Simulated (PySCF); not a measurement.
# C2H5GeN2P at 5 levels of theory: results, times and hardware

C2H5GeN2P (SMILES N#CC=[N][GeH2][PH2]) has 11 atoms, and is taken here as neutral and with spin multiplicity 1. An NMR calculation at the B3LYP/pcSseg-1 level (158 basis functions) needed 17 s in PySCF, on 1 thread of an Arm Neoverse V1. Every run below took under a minute.

Neighbour distances include: Ge–P 2.33 Å, Ge–N 1.88 Å, C–N 1.16 to 1.26 Å, C–C 1.46 Å. NMR calculations, run with PySCF 2.14.0 (with in-house routines). Settings: pcSseg-1 (158 functions); density fitting. Hardware for each run: 1 thread of an Arm Neoverse V1.

| Method | Mean C shielding (ppm) | Mean H shielding (ppm) | HOMO–LUMO gap (eV) | Wall time |
| --- | --- | --- | --- | --- |
| KT2 | 60.4 | 26.43 | 3.19 | 23 s |
| PBE | 49.0 | 26.35 | 3.00 | 23 s |
| B3LYP | 47.1 | 26.69 | 4.82 | 17 s |
| B97-2 | 53.3 | 26.67 | 4.97 | 15 s |
| PBE0 | 51.0 | 26.52 | 5.27 | 15 s |

On like hardware and at like settings, B3LYP took about 0.74 times as long as PBE. A ratio under one can come from fewer iterations or a quieter host. No ratio to PBE is drawn for B97-2 or PBE0, because of possibly different loads on the hosts.

Times are wall-clock times, each measured once on a host shared with other jobs, which makes it rough. The results hold for the settings shown, and need not be converged.
